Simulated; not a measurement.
# Timings for Ta3Te6: PBE, RPA@PBE and more

Ta3Te6 has 9 atoms, and is taken here as neutral and with spin multiplicity 2. A run at the RPA@PBE/def2-SVP level (252 basis functions) finished in 74 s, on 4 threads of an Arm Neoverse V1, building on an earlier run.

Neighbour distances: Ta–Ta 2.50 to 3.11 Å, Ta–Te 2.54 to 2.86 Å, Te–Te 3.40 Å. Single points, run with an electronic-structure code. Settings: def2-SVP (252 functions); unrestricted; core potential; started from an earlier run. Each run used 4 threads of an Arm Neoverse V1.

| Method | Energy (hartree) | Correlation energy (hartree) | Wall time | Notes |
| --- | --- | --- | --- | --- |
| LDA | −1776.98985 | – | 11 s | no search from other starts |
| PBE-D4 | −1779.66165 | – | 97 s |  |
| r²SCAN-D4 | −1780.28016 | – | 64 s | no search from other starts |
| PBE0-D4 | −1779.60189 | – | 72 s | no search from other starts |
| r²SCAN0-D4 | −1779.93646 | – | 2.0 min | no search from other starts |
| MP2 | −1773.05618 | −1.66039 | 85 s | 24 frozen orbitals; no search from other starts |
| RPA@PBE | −1773.58667 | −2.35738 | 74 s | 24 frozen orbitals; no search from other starts |

No ratio to PBE-D4 is drawn for the higher levels, since the runs differ in settings. ⟨S²⟩ of the unrestricted determinant reaches 2.42, against 0.75 for a pure spin state.

The RPA@PBE run was launched with `dft run in.yaml --threads 4 --pin off --events-out ev --progress --plain --max-ram 6963MiB`.

Each time is the wall time of a single run on a shared host, where other jobs can slow it. The times of the program are those of a development build of December 2026. Unless noted, its times include a search for a lower state from other starts. Results belong to these settings; their convergence is not shown here.
